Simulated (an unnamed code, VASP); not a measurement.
# What HSE06 cost for Cd16Se16

The system is a slab of composition Cd16Se16. A run at the HSE06 level (32 atoms, 3×4×1 k mesh) took 1.7 min in the unnamed code, on one NVIDIA GB300 GPU and 8 threads of an Arm Neoverse V2.

Cell: 32 atoms, edges of 7.021, 4.302 and 40.323 Å, angles of 90°. Single point with forces, populations and analysis of states, computed with the unnamed code. Settings: plane waves to 420 eV with PAW; a 3×4×1 k mesh; no spin polarisation. HSE06 took 1.7 min on one NVIDIA GB300 GPU and 8 threads of an Arm Neoverse V2. Result: gap 1.72 eV, largest force 0.130 eV/Å.

Another structure of this composition: 32 atoms, edges of 7.151, 7.594 and 29.345 Å, angles of 90°. Single point with forces, stress and fields on a grid, run with VASP 6.6.1. Settings: plane waves to 400 eV with PAW (Cd, Se); a 3×3×1 k mesh; no spin polarisation; PBE. Result: gap 1.07 eV, largest force 0.046 eV/Å.

The HSE06 run was launched with `dft run in.yaml --threads 8 --pin off --max-ram 118750MiB --runs-dir r --events-out ev --progress --plain --backend cuda --devices 0,`.

Each time is the wall time of a single run on a host shared with other jobs, which makes it rough. Other jobs may have used the GPU too. The unnamed code was a development build of December 2026, and later builds may differ in speed. Gaps lie between the cell's highest filled and lowest empty level on the k mesh. The results hold for the settings shown, and need not be converged.
